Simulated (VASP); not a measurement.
# Timings for LaRuIn: PBE and PBE0

The system is a crystal of composition LaRuIn. A run at the PBE0 level (6 atoms, 3×3×1 k mesh) took 10 min in VASP, with 1 MPI rank on an AMD EPYC 9R45 (Zen 5).

Cell: 6 atoms, space group P4/nmm, edges of 4.411, 4.411 and 6.514 Å, angles of 90°, 21.12 Å³ per atom. Single point with forces and stress, computed with VASP 6.6.1. Settings: plane waves to 520 eV with PAW (In_d, La, Ru_pv); an 8×8×5 k mesh; no spin polarisation. PBE took 2.5 min with 1 MPI rank on an Intel Xeon 6975P-C (Granite Rapids). Result: no gap, pressure 20.0 GPa, largest force 0.015 eV/Å.

Another cell: 6 atoms, space group P4/nmm, edges of 4.375, 4.375 and 7.353 Å, angles of 90°, 23.45 Å³ per atom. Single point with forces, stress and fields on a grid, computed with VASP 6.6.1. Settings: plane waves to 420 eV with PAW (In_d, La, Ru_sv); a 3×3×1 k mesh; no spin polarisation. PBE0 took 10 min with 1 MPI rank on an AMD EPYC 9R45 (Zen 5). Result: no gap, pressure 11.7 GPa, largest force 2.285 eV/Å.

The forces show that the atoms are well away from equilibrium. The time of PBE0 includes a first step with PBE, which took 14 s.

Each step of the PBE0 run was launched with `mpirun -np 1 vasp_std > vasp.out`.

Each time is the wall time of a single run on a shared host, where other jobs can slow it. The 3×3×1 mesh is coarse, and a denser one would cost more. Results belong to these settings; their convergence is not shown here.
